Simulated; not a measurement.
# GaSi2H4ClF at 2 levels of theory: results, times and hardware

GaSi2H4ClF has 9 atoms, and is taken here with a charge of +1 and with spin multiplicity 1. A run at the CCSD(T)/def2-SVP level (120 basis functions) needed 9.3 s, on 2 threads of an Intel Xeon Platinum 8375C (Ice Lake).

Neighbour distances include: Ga–Si 2.44 Å, Ga–F 2.18 Å, Si–Cl 2.03 Å, Si–Si 2.36 Å. Single points, computed with an electronic-structure code. Hardware for each run: 2 threads of an Intel Xeon Platinum 8375C (Ice Lake).

| Method | Basis | Energy (hartree) | Correlation energy (hartree) | Wall time | Notes |
| --- | --- | --- | --- | --- | --- |
| MP2 | def2-TZVPP (261 functions) | −3063.20257 | −0.87489 | 6.9 s | 25 frozen orbitals |
| CCSD(T) | def2-SVP (120 functions) | −3062.34389 | −0.75980 | 9.3 s | 25 frozen orbitals |

No ratio is drawn from the two times, since the runs differ in settings.

The CCSD(T)/def2-SVP run was launched with `dft run input.yaml --threads 2 --pin off --max-ram 4350MiB --events-out events.jsonl --progress --plain --runs-dir runs`.

Each time is the wall time of a single run on a host shared with other jobs, which makes it rough. The program was a development build of December 2026, and later builds may differ in speed. Unless noted, its times include a search for a lower state from other starts. Results belong to these settings; their convergence is not shown here.
